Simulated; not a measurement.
The cost of calculations on CoI2

CoI2 has 3 atoms, and is taken here as neutral and with spin multiplicity 2. A run at the RPA@PBE/def2-TZVP level (145 basis functions) finished in 56 s, on 4 threads of an Arm Neoverse N1, building on an earlier run. Every run below took under five minutes.

Neighbour distances: Co–I 2.41 Å. Single points, computed with an electronic-structure code. Settings: def2-TZVP (145 functions); unrestricted; no search from other starts; core potential; started from an earlier run. Each one ran with 4 threads of an Arm Neoverse N1.

Method      Energy (hartree)  Correlation energy (hartree)  Wall time  Notes
PBE-D4      −1978.02674       –                             20 s
r²SCAN-D4   −1978.50107       –                             2.3 min    also forces
HF          −1974.79581       –                             32 s
PBE0-D4     −1978.06640       –                             55 s
r²SCANh-D4  −1978.45784       –                             84 s
ωB97X-V     −1978.07899       –                             2.3 min
B2PLYP      −1977.70469       –                             2.9 min    13 frozen orbitals
MP2         −1976.25337       −1.45756                      28 s       13 frozen orbitals
RPA@PBE     −1976.65047       −2.02023                      56 s       13 frozen orbitals

No ratio to PBE-D4 is drawn for the higher levels, because of different settings or a start from an earlier run. ⟨S²⟩ of the unrestricted determinant reaches 1.76, against 0.75 for a pure spin state.

The RPA@PBE run was launched with:
    dft run in.yaml --threads 4 --pin off --events-out ev --progress --plain --max-ram 3916MiB

Each time is the wall time of a single run on a host shared with other jobs, which makes it rough. The program was a development build of December 2026, and later builds may differ in speed. The results hold for the settings shown, and need not be converged.
